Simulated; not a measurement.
# The cost of calculations on InGa5

InGa5 has 6 atoms, and is taken here as neutral and with spin multiplicity 1. A run at the MP2/def2-TZVP level (290 basis functions) finished in 27 s, on 4 threads of an Arm Neoverse V2, building on an earlier run. Every run below took under a minute.

Neighbour distances: In–Ga 2.76 to 2.84 Å, Ga–Ga 2.54 to 2.55 Å. Single points, computed with an electronic-structure code. Settings: def2-TZVP (290 functions); no search from other starts; core potential; started from an earlier run. Each one ran with 4 threads of an Arm Neoverse V2.
- PBE-D4 (also forces): 7.0 s; energy −9813.10107 hartree, HOMO–LUMO gap 0.54 eV, dipole 0.47 D
- r²SCAN-D4: 15 s; energy −9814.52589 hartree, HOMO–LUMO gap 0.69 eV
- PBE0-D4: 18 s; energy −9813.25481 hartree, HOMO–LUMO gap 1.68 eV
- r²SCAN0-D4: 30 s; energy −9814.34439 hartree, HOMO–LUMO gap 1.76 eV
- B2PLYP (49 frozen orbitals): 27 s; energy −9812.47993 hartree
- MP2 (49 frozen orbitals): 27 s; energy −9806.90563 hartree, correlation energy −1.45248 hartree

No ratio to PBE-D4 is drawn for the higher levels, since the runs differ in settings.

The MP2 run was launched with `dft run in.yaml --threads 4 --pin off --events-out ev --progress --plain --max-ram 4787MiB`.

Each time is the wall time of a single run on a shared host, where other jobs can slow it. The times of the program are those of a development build of December 2026. The results hold for the settings shown, and need not be converged.
